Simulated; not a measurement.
# How long does HSE06 take for Sr8Sn7O24?

The system is a supercell of composition Sr8Sn7O24 with a charge of −4 per cell. A run at the HSE06 level (39 atoms, 1×1×1 shifted k mesh) needed 16 s, on one NVIDIA H100 GPU and 2 threads of an AMD EPYC 7R13 (Zen 3). Every run below took under a minute.

Cell: 39 atoms, edges of 8.117 Å, angles of 90°, 13.71 Å³ per atom. Single point with forces, populations, fields on a grid and analysis of states, run with an electronic-structure code. Settings: plane waves to 420 eV with PAW; a 1×1×1 shifted k mesh; no spin polarisation; symmetry off. HSE06 took 16 s on one NVIDIA H100 GPU and 2 threads of an AMD EPYC 7R13 (Zen 3). Result: gap 4.85 eV, largest force 0.483 eV/Å.

Starting cell: 39 atoms, edges of 8.117 Å, angles of 90°, 13.71 Å³ per atom. Its atoms' positions may differ from those above. Relaxation of the atoms, computed with an electronic-structure code. Further output: populations. Settings: plane waves to 420 eV with PAW; a 1×1×1 shifted k mesh; no spin polarisation; symmetry off. PBEsol took 25 s on one NVIDIA H100 GPU and 2 threads of an AMD EPYC 7R13 (Zen 3). Result: gap 3.25 eV.

The HSE06 run was launched with `dft run in.yaml --threads 2 --pin off --max-ram 20900MiB --runs-dir r --events-out ev --progress --plain --backend cuda --devices 0, --max-vram 18GiB`.

Each time is the wall time of a single run on a shared host, where other jobs can slow it. Other jobs may have used the GPU too. The program was a development build of December 2026, and later builds may differ in speed. Gaps lie between the cell's highest filled and lowest empty level on the k mesh. The 1×1×1 mesh is coarse, and a denser one would cost more. The results hold for the settings shown, and need not be converged.
